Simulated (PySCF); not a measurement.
The cost of calculations on CHLuS2

CHLuS2 has 5 atoms, and is taken here with a charge of +2 and with spin multiplicity 1. A run at the B3LYP level (88 basis functions) needed 4.0 s in PySCF, on 2 threads of an Arm Neoverse V1, building on an earlier run. Every run below took under ten seconds.

Neighbour distances: Lu–S 2.49 Å, Lu–C 2.63 Å, C–S 1.73 Å, C–H 1.12 Å. Single points with forces, run with PySCF 2.14.0. Settings: Lu lcecp-1-SVP with ECP60, S def2-SVP, C def2-SVP, H def2-SVP (88 functions); density fitting; 14 f electrons in the core, outside the multiplicity; started from an earlier run. Each one ran with 2 threads of an Arm Neoverse V1.

Method  Energy (hartree)  HOMO–LUMO gap (eV)  Wall time
BLYP    −874.12687        2.94                4.2 s
revPBE  −874.04964        3.23                4.2 s
B3LYP   −874.20761        4.32                4.0 s
TPSSh   −874.19869        4.10                5.6 s

No ratio to BLYP is drawn for B3LYP or TPSSh, because of a start from an earlier run.

The B3LYP run was launched with:
    OMP_NUM_THREADS=2 python run.py

Times are wall-clock times, each measured once on a host shared with other jobs, which makes it rough. The results hold for the settings shown, and need not be converged.
